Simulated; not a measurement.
# CH4FO at 2 levels of theory: results, times and hardware

CH4FO has 7 atoms, and is taken here as neutral and with spin multiplicity 2. A run at the PBE0-D4/def2-SVP level (62 basis functions) took 43 s, on 2 threads of an Intel Xeon 6975P-C (Granite Rapids).

Neighbour distances at the start: C–O 1.35 Å, F–H 0.92 Å, C–H 1.12 to 1.13 Å. No bond of normal length joins HF and CH3O, which come within 2.26 Å. Geometry optimisation, run with an electronic-structure code. Settings: def2-SVP (62 functions); unrestricted. PBE-D4 took 6.9 s on 2 threads of an AMD EPYC 9R14 (Zen 4). Result: energy −215.10005 hartree, dipole 2.96 D.

Another geometry was used too. Neighbour distances: C–O 1.37 Å, C–H 1.10 to 1.12 Å. No bond of normal length joins H, F and CH3O, which come within 1.20 Å. The geometry need not be a minimum. Single point with forces, run with an electronic-structure code. Settings: def2-SVP (62 functions); unrestricted. PBE0-D4 took 43 s on 2 threads of an Intel Xeon 6975P-C (Granite Rapids). Result: energy −215.07156 hartree.

The PBE0-D4 run was launched with `dft run in.yaml --threads 2 --pin off --events-out ev --progress --plain --max-ram 4352MiB`.

Each time is the wall time of a single run on a shared host, where other jobs can slow it. The times of the program are those of a development build of December 2026. Unless noted, its times include a search for a lower state from other starts. The results hold for the settings shown, and need not be converged.
